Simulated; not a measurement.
# How long does CCSD(T) take for C4H12BrN?

C4H12BrN (SMILES C[N+](C)(C)C.[Br-]) has 18 atoms, and is taken here as neutral and with spin multiplicity 1. A run at the CCSD(T)/def2-SVP level (162 basis functions) finished in 69 s, on 4 threads of an Arm Neoverse V2, building on an earlier run.

Neighbour distances: C–N 1.49 to 1.51 Å, C–H 1.10 to 1.11 Å. No bond of normal length joins C4H12N and Br, which come within 2.46 Å. Single points, computed with an electronic-structure code. Settings: no search from other starts; started from an earlier run. Each run used 4 threads of an Arm Neoverse V2.

| Method | Basis | Energy (hartree) | Correlation energy (hartree) | HOMO–LUMO gap (eV) | Dipole (D) | Wall time | Notes |
| --- | --- | --- | --- | --- | --- | --- | --- |
| PBE-D4 | def2-TZVP (275 functions) | −2787.93864 | – | 3.17 | – | 3.7 s |  |
| revPBE-D4 | def2-TZVP (275 functions) | −2788.36394 | – | 3.21 | – | 3.7 s |  |
| r²SCAN-D4 | def2-TZVP (275 functions) | −2788.46834 | – | 3.97 | – | 7.5 s |  |
| HF | STO-3G (55 functions) | −2754.91976 | – | 14.11 | – | 0.30 s |  |
| PBE0-D4 | def2-TZVP (275 functions) | −2788.06363 | – | 5.12 | 12.53 | 9.0 s | also forces |
| r²SCANh-D4 | def2-TZVP (275 functions) | −2788.46022 | – | 4.67 | – | 9.5 s |  |
| PBE-QIDH | def2-TZVP (275 functions) | −2787.70813 | – | – | – | 12 s | 14 frozen orbitals |
| MP2 | def2-TZVP (275 functions) | −2786.56624 | −1.19027 | – | – | 6.5 s | 14 frozen orbitals |
| RPA@PBE | def2-TZVP (275 functions) | −2787.24422 | −1.93646 | – | – | 11 s | 14 frozen orbitals |
| CCSD(T) | def2-SVP (162 functions) | −2785.92914 | −1.10187 | – | – | 69 s | 14 frozen orbitals |

No ratio to PBE-D4/def2-TZVP is drawn for the higher levels, because of different settings or a start from an earlier run.

The CCSD(T)/def2-SVP run was launched with `dft run in.yaml --threads 4 --pin off --events-out ev --progress --plain --max-ram 8704MiB`.

Each time is the wall time of a single run on a shared host, where other jobs can slow it. The program was a development build of December 2026, and later builds may differ in speed. The results hold for the settings shown, and need not be converged.
